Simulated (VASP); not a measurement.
# YTaP: results and run times by method

The system is a crystal of composition YTaP. A run at the r²SCAN+U level (6 atoms, 5×5×2 k mesh) finished in 2.1 min in VASP, with 1 MPI rank on an Intel Xeon Platinum 8488C (Sapphire Rapids). Every run below took under five minutes.

Cell: 6 atoms, space group P4/nmm, edges of 3.587, 3.587 and 9.081 Å, angles of 90°, 19.47 Å³ per atom. Single points with forces, stress and fields on a grid, computed with VASP 6.6.1. Settings: plane waves to 520 eV with PAW (P, Ta_pv, Y_sv); a 5×5×2 k mesh; no spin polarisation. Each run used 1 MPI rank on an Intel Xeon Platinum 8488C (Sapphire Rapids).

| Method | Gap (eV) | Pressure (GPa) | Largest force (eV/Å) | Wall time | Notes |
| --- | --- | --- | --- | --- | --- |
| LDA | none | −1.8 | 1.278 | 40 s |  |
| r²SCAN+U | none | 14.4 | 1.974 | 2.1 min | U = 5 eV on Y |

No ratio is drawn from the two times, since the runs differ in settings. The forces show that the atoms are well away from equilibrium. The time of r²SCAN+U includes a first step with PBE, which took 36 s.

Each step of the r²SCAN+U run was launched with `mpirun -np 1 vasp_std > vasp.out`.

Times are wall-clock times, each measured once on a host shared with other jobs, which makes it rough. The results hold for the settings shown, and need not be converged.
